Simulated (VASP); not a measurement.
# RaTe at 3 levels of theory: results, times and hardware

The system is a crystal of composition RaTe. A run at the HSE06 level (2 atoms, 4×4×4 k mesh) needed 6.2 min in VASP, with 1 MPI rank on an AMD EPYC (Zen 5).

Cell: 2 atoms, space group Pm-3m, edges of 4.345 Å, angles of 90°, 41.03 Å³ per atom. Single points, run with VASP 6.6.1. Settings: no spin polarisation.

| Method | Basis | k mesh | Gap (eV) | Pressure (GPa) | Wall time | Hardware | Notes |
| --- | --- | --- | --- | --- | --- | --- | --- |
| PBE | PAW (Ra_sv, Te), 500 eV | 6×6×6 | 1.15 | 0.0 | 16 s | 1 MPI rank, AMD EPYC (Zen 5) | also fields on a grid |
| r²SCAN | PAW (Ra_sv, Te), 550 eV | 6×6×6 | 1.60 | 0.0 | 78 s | 1 MPI rank, Intel Xeon |  |
| HSE06 | PAW (Ra_sv, Te), 400 eV | 4×4×4 | 1.82 | −0.5 | 6.2 min | 1 MPI rank, AMD EPYC (Zen 5) |  |

No ratio to PBE is drawn for r²SCAN or HSE06, since the runs differ in hardware or settings. The times of r²SCAN and HSE06 include a first step with PBE, which took 18 s and 7.4 s.

Each step of the HSE06 run was launched with `mpirun -np 1 vasp_std > vasp.out`.

Each time is the wall time of a single run on a host shared with other jobs, which makes it rough. Gaps are read on the k mesh, which can miss the band edges. The results hold for the settings shown, and need not be converged.
